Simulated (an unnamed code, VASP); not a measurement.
LuAsO4 at 2 levels of theory: results, times and hardware

The system is a crystal of composition LuAsO4. A relaxation of cell and atoms at the r²SCAN+rVV10 level (6 atoms, 6×6×4 k mesh) took 30 s in the unnamed code, on 2 threads of an AMD EPYC 7R13 (Zen 3).

Starting cell: 6 atoms, space group P4/mmm, edges of 3.526, 3.526 and 5.134 Å, angles of 90°, 10.64 Å³ per atom. Relaxation of cell and atoms, run with the unnamed code. Settings: plane waves to 500 eV with PAW; a 6×6×4 k mesh; no spin polarisation. r²SCAN+rVV10 took 30 s on 2 threads of an AMD EPYC 7R13 (Zen 3). Result: relaxed volume 10.55 Å³/atom, no gap.

The cell is the same as at the start above. Single point with forces and stress, run with VASP 6.6.1. Settings: plane waves to 600 eV with PAW (As, Lu, O); a 6×6×4 k mesh; no spin polarisation; PBEsol. Result: no gap, pressure 0.6 GPa, largest force 0.054 eV/Å.

The r²SCAN+rVV10 run was launched with:
    dft run input.yaml --threads 2 --pin off --max-ram 20275MiB --backend cpu --events-out ev --progress --plain --runs-dir out

Times are wall-clock times, each measured once on a shared host, where other jobs can slow it. The times of the unnamed code are those of a development build of December 2026. Results belong to these settings; their convergence is not shown here.
